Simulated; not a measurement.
# How long does r²SCAN50 take for CH6N2SiZn?

CH6N2SiZn (SMILES [NH2][Zn][N]1C[SiH2]1) has 11 atoms, and is taken here as neutral and with spin multiplicity 3, which need not be its ground state. A run at the r²SCAN50-D4/cc-pVTZ-DK level (276 basis functions) finished in 43 s, on 4 threads of an Intel Xeon Platinum 8488C (Sapphire Rapids). Every run below took under a minute.

Neighbour distances include: Zn–N 1.68 to 1.86 Å, Si–N 1.82 Å, Si–C 1.82 Å, C–N 1.46 Å. The geometry need not be a minimum. Single point, run with an electronic-structure code. Settings: cc-pVTZ-DK (276 functions); restricted open-shell. r²SCAN50-D4 took 43 s on 4 threads of an Intel Xeon Platinum 8488C (Sapphire Rapids). Result: energy −2236.87048 hartree.

Another geometry was used too. Neighbour distances include: Zn–N 1.73 to 1.74 Å, Si–N 1.63 Å, Si–C 1.76 Å, C–N 1.43 Å. The geometry need not be a minimum. Single point with forces, computed with an electronic-structure code. Settings: def2-SVP (121 functions); unrestricted. B97M-V took 56 s on 4 threads of an Intel Xeon Platinum 8488C (Sapphire Rapids). Result: energy −2218.97070 hartree, dipole 0.51 D.

The r²SCAN50-D4/cc-pVTZ-DK run was launched with `dft run in.yaml --threads 4 --pin off --events-out ev --progress --plain --max-ram 10444MiB`.

Times are wall-clock times, each measured once on a shared host, where other jobs can slow it. The program was a development build of December 2026, and later builds may differ in speed. Unless noted, its times include a search for a lower state from other starts. The results hold for the settings shown, and need not be converged.
